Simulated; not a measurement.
# How long does r²SCAN take for Zr2GeCl4?

The system is a crystal of composition Zr2GeCl4. A run at the r²SCAN level (7 atoms, 6×10×4 k mesh) needed 2.4 min, on 1 thread of an Arm Neoverse V1. Every run below took under ten minutes.

Cell: 7 atoms, space group Pm, edges of 7.850, 3.330 and 8.365 Å, angles of 90°, 116.6° and 90°, 27.93 Å³ per atom. Single points with forces and stress, computed with an electronic-structure code. Settings: a 6×10×4 k mesh; no spin polarisation. Hardware for each run: 1 thread of an Arm Neoverse V1.

| Method | Basis | Gap (eV) | Pressure (GPa) | Largest force (eV/Å) | Wall time | Notes |
| --- | --- | --- | --- | --- | --- | --- |
| PBE | PAW, 420 eV | none | 0.0 | 0.004 | 6.0 min | also bands on a path, DOS, Bader charges, populations and fields on a grid |
| r²SCAN | PAW, 500 eV | none | −0.5 | 0.088 | 2.4 min |  |

No ratio is drawn from the two times, since the runs differ in settings.

The r²SCAN run was launched with `dft run input.yaml --threads 1 --pin off --max-ram 2560MiB --backend cpu --events-out ev --progress --plain --runs-dir out`.

Each time is the wall time of a single run on a shared host, where other jobs can slow it. The times of the program are those of a development build of December 2026. Results belong to these settings; their convergence is not shown here.
